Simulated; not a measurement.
# The cost of calculations on MgCd2O3

The system is a crystal of composition MgCd2O3. A run at the HSE06 level (6 atoms, 6×6×6 k mesh) finished in 62 s, on one NVIDIA H100 GPU and 2 threads of an AMD EPYC 7R13 (Zen 3).

Cell: 6 atoms, space group I4/mmm, edges of 7.211 Å, angles of 154°, 154° and 37.1°, 12.01 Å³ per atom. Single points with forces, stress and bands on a path, run with an electronic-structure code. Settings: no spin polarisation.

| Method | Basis | k mesh | Gap (eV) | Pressure (GPa) | Largest force (eV/Å) | Wall time | Hardware |
| --- | --- | --- | --- | --- | --- | --- | --- |
| PBE | PAW, 420 eV | 10×10×10 | 0.39 | 5.2 | 0.058 | 6.5 s | 2 threads, AMD EPYC 7R13 (Zen 3) |
| r²SCAN | PAW, 500 eV | 10×10×10 | 0.93 | 0.0 | 0.001 | 12 s | 2 threads, AMD EPYC 7R13 (Zen 3) |
| HSE06 | PAW, 420 eV | 6×6×6 | 1.76 | −0.3 | 0.118 | 62 s | 1 × NVIDIA H100 + 2 threads, AMD EPYC 7R13 (Zen 3) |
| PBE0 | PAW, 420 eV | 6×6×6 | 2.45 | −0.3 | 0.115 | 59 s | 1 × NVIDIA H100 + 2 threads, AMD EPYC 7R13 (Zen 3) |

No ratio to PBE is drawn for r²SCAN, HSE06 or PBE0, since the runs differ in hardware or settings.

Starting cell: 6 atoms, space group I4/mmm, edges of 7.301 Å, angles of 154°, 154° and 37.1°, 12.46 Å³ per atom. Relaxation of cell and atoms, run with an electronic-structure code. Settings: plane waves to 500 eV with PAW; a 10×10×10 k mesh; no spin polarisation. r²SCAN took 49 s on 2 threads of an AMD EPYC 7R13 (Zen 3). Result: relaxed volume 12.01 Å³/atom, gap 0.93 eV.

The r²SCAN (relaxation) run was launched with `dft run input.yaml --threads 2 --pin off --max-ram 20275MiB --backend cpu --events-out ev --progress --plain --runs-dir out`.

Each time is the wall time of a single run on a host shared with other jobs, which makes it rough. Other jobs may have used the GPU too. The times of the program are those of a development build of December 2026. Gaps are read on the k mesh, which can miss the band edges. Results belong to these settings; their convergence is not shown here.
